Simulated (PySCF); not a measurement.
# HgH3O3 at 2 levels of theory: results, times and hardware

HgH3O3 has 7 atoms, and is taken here with a charge of −1 and with spin multiplicity 1. A run at the TPSSh level (89 basis functions) took 5.1 s in PySCF, on 2 threads of an Arm Neoverse V1, building on an earlier run. Every run below took under ten seconds.

Neighbour distances: Hg–O 2.05 to 2.27 Å, O–H 0.96 to 0.97 Å. Single points with forces, computed with PySCF 2.14.0. Settings: Hg def2-SVP with ECP60, O def2-SVP, H def2-SVP (89 functions); density fitting; started from an earlier run. Hardware for each run: 2 threads of an Arm Neoverse V1.

| Method | Energy (hartree) | HOMO–LUMO gap (eV) | Wall time |
| --- | --- | --- | --- |
| M06-L | −380.82566 | 2.99 | 5.5 s |
| TPSSh | −380.70110 | 3.67 | 5.1 s |

No cost ratio is given, because of a start from an earlier run. The highest filled level lies above zero in at least one run, where the extra charge is then held only by the finite basis.

The TPSSh run was launched with `OMP_NUM_THREADS=2 python run.py`.

Times are wall-clock times, each measured once on a shared host, where other jobs can slow it. Results belong to these settings; their convergence is not shown here.
